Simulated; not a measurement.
# What PBE and PBE0 cost for W2Co2

W2Co2 has 4 atoms, and is taken here with a charge of −1 and with spin multiplicity 2. A run at the PBE0-D4/def2-TZVPD level (182 basis functions) needed 92 s, on 4 threads of an Arm Neoverse V1. Every run below took under five minutes.

Neighbour distances: W–W 2.22 Å, W–Co 2.15 to 3.06 Å, Co–Co 2.12 Å. Single points, run with an electronic-structure code. Settings: def2-TZVPD (182 functions); unrestricted; no search from other starts; core potential. Hardware for each run: 4 threads of an Arm Neoverse V1.

| Method | Energy (hartree) | Wall time | Notes |
| --- | --- | --- | --- |
| PBE-D4 | −2899.35087 | 24 s | started from an earlier run |
| r²SCAN-D4 | −2899.69084 | 72 s | started from an earlier run |
| PBE0-D4 | −2899.09184 | 92 s |  |

No ratio to PBE-D4 is drawn for r²SCAN-D4 or PBE0-D4, because of different settings or a start from an earlier run. The highest filled level lies above zero in at least one run, where the extra charge is then held only by the finite basis. ⟨S²⟩ of the unrestricted determinant reaches 3.57, against 0.75 for a pure spin state.

The PBE0-D4 run was launched with `dft run in.yaml --threads 4 --pin off --events-out ev --progress --plain --max-ram 4787MiB`.

Each time is the wall time of a single run on a shared host, where other jobs can slow it. The times of the program are those of a development build of December 2026. The results hold for the settings shown, and need not be converged.
